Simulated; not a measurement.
# NH5Se: results and run times by method

NH5Se (SMILES N.[SeH2]) has 7 atoms, and is taken here as neutral and with spin multiplicity 1. A run at the CCSD(T)/def2-TZVPPD level (179 basis functions) took 18 s, on 2 threads of an Intel Xeon 6975P-C (Granite Rapids). Every run below took under a minute.

Neighbour distances: Se–H 1.47 Å, N–H 1.01 Å. No bond of normal length joins NH3 and H2Se, which come within 3.16 Å. Single points, run with an electronic-structure code. Hardware for each run: 2 threads of an Intel Xeon 6975P-C (Granite Rapids).

| Method | Basis | Energy (hartree) | Correlation energy (hartree) | Wall time | Notes |
| --- | --- | --- | --- | --- | --- |
| PBE-D4 | def2-TZVPPD (179 functions) | −2458.90067 | – | 0.90 s |  |
| revPBE-D4 | def2-TZVPPD (179 functions) | −2459.12946 | – | 0.95 s |  |
| B97M-V | def2-TZVPPD (179 functions) | −2458.88693 | – | 3.2 s |  |
| r²SCAN-D4 | def2-TZVPPD (179 functions) | −2459.28864 | – | 1.6 s |  |
| B3LYP-D4 | def2-TZVPPD (179 functions) | −2459.38468 | – | 1.6 s |  |
| HSE06-D4 | def2-TZVPPD (179 functions) | −2458.98288 | – | 1.6 s |  |
| ωB97M-V | def2-TZVPPD (179 functions) | −2459.16046 | – | 3.5 s |  |
| B2PLYP | def2-TZVPPD (179 functions) | −2458.90817 | – | 3.0 s | 10 frozen orbitals |
| MP2 | def2-QZVPPD (326 functions) | −2458.12142 | −0.84582 | 8.0 s | 10 frozen orbitals |
| CCSD(T) | def2-TZVPPD (179 functions) | −2457.79718 | −0.57147 | 18 s | 10 frozen orbitals |

On like hardware and at like settings, ωB97M-V/def2-TZVPPD took about 1.1 times as long as B97M-V/def2-TZVPPD, B2PLYP/def2-TZVPPD about as long and CCSD(T)/def2-TZVPPD about 5.5 times. No ratio to B97M-V/def2-TZVPPD is drawn for MP2/def2-QZVPPD, since the runs differ in settings.

The CCSD(T)/def2-TZVPPD run was launched with `dft run in.yaml --threads 2 --pin off --events-out ev --progress --plain --max-ram 5222MiB`.

Times are wall-clock times, each measured once on a host shared with other jobs, which makes it rough. The program was a development build of December 2026, and later builds may differ in speed. Unless noted, its times include a search for a lower state from other starts. Results belong to these settings; their convergence is not shown here.
